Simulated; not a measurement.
# Timings for SiN2H3Cl: r²SCAN and PBE0

SiN2H3Cl (SMILES N=[Si](N)Cl) has 7 atoms, and is taken here as neutral and with spin multiplicity 3, which need not be its ground state. A run at the PBE0/def2-TZVPD level (190 basis functions) took 78 s, on 1 thread of an Arm Neoverse N1.

Neighbour distances: Si–Cl 2.07 Å, Si–N 1.59 to 1.69 Å, N–H 1.01 Å. Single point, computed with an electronic-structure code. Settings: def2-TZVPD (190 functions); unrestricted. PBE0 took 78 s on 1 thread of an Arm Neoverse N1. Result: energy −860.58900 hartree.

Another geometry was used too. Neighbour distances: Si–Cl 2.02 Å, Si–N 1.61 to 1.70 Å, N–H 1.00 to 1.01 Å. Single point, computed with an electronic-structure code. Settings: def2-SVP (79 functions); unrestricted; no search from other starts. r²SCAN-D4 took 15 s on 1 thread of an Arm Neoverse N1. Result: energy −860.46410 hartree.

The PBE0/def2-TZVPD run was launched with `dft run input.yaml --threads 1 --pin off --max-ram 2610MiB --events-out events.jsonl --progress --plain --runs-dir runs`.

Each time is the wall time of a single run on a shared host, where other jobs can slow it. The program was a development build of December 2026, and later builds may differ in speed. Unless noted, its times include a search for a lower state from other starts. The results hold for the settings shown, and need not be converged.
